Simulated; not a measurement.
# Timings for NaHf7O16: PBE, HSE06 and more

The system is a supercell of composition NaHf7O16 with a charge of −1 per cell. A run at the HSE06 level (24 atoms, 1×1×1 shifted k mesh) finished in 54 s, on 8 threads of an Intel Xeon 6975P-C (Granite Rapids), building on an earlier run. Every run below took under a minute.

Cell: 24 atoms, edges of 7.471, 6.784 and 7.336 Å, angles of 63.8°, 65.7° and 61.7°, 11.83 Å³ per atom. Single points with forces, run with an electronic-structure code. Settings: a 1×1×1 shifted k mesh; spin-polarised; total moment held. Each one ran with 8 threads of an Intel Xeon 6975P-C (Granite Rapids).

| Method | Basis | Gap (eV) | Largest force (eV/Å) | Net moment (μB) | Wall time | Notes |
| --- | --- | --- | --- | --- | --- | --- |
| PBE | PAW (an earlier set), 550 eV | 0.22 | 0.014 | 2.00 | 4.8 s |  |
| r²SCAN | PAW (an earlier set), 500 eV | 0.32 | 0.460 | 2.00 | 8.4 s |  |
| HSE06 | PAW (an earlier set), 420 eV | 1.10 | 1.657 | 2.00 | 54 s | started from an earlier run; also populations, field gradients and analysis of states |

No ratio to PBE is drawn for r²SCAN or HSE06, since the runs differ in settings. At one k point in this cell, the results of HSE06 may be off.

The HSE06 run was launched with `dft run input.yaml --threads 8 --pin off --max-ram 18841MiB --backend cpu --events-out ev --progress --plain --runs-dir out`.

Each time is the wall time of a single run on a shared host, where other jobs can slow it. The times of the program are those of a development build of December 2026. With spin, its times can include a search for a lower state. Gaps lie between the cell's highest filled and lowest empty level on the k mesh. The 1×1×1 mesh is coarse, and a denser one would cost more. The results hold for the settings shown, and need not be converged.
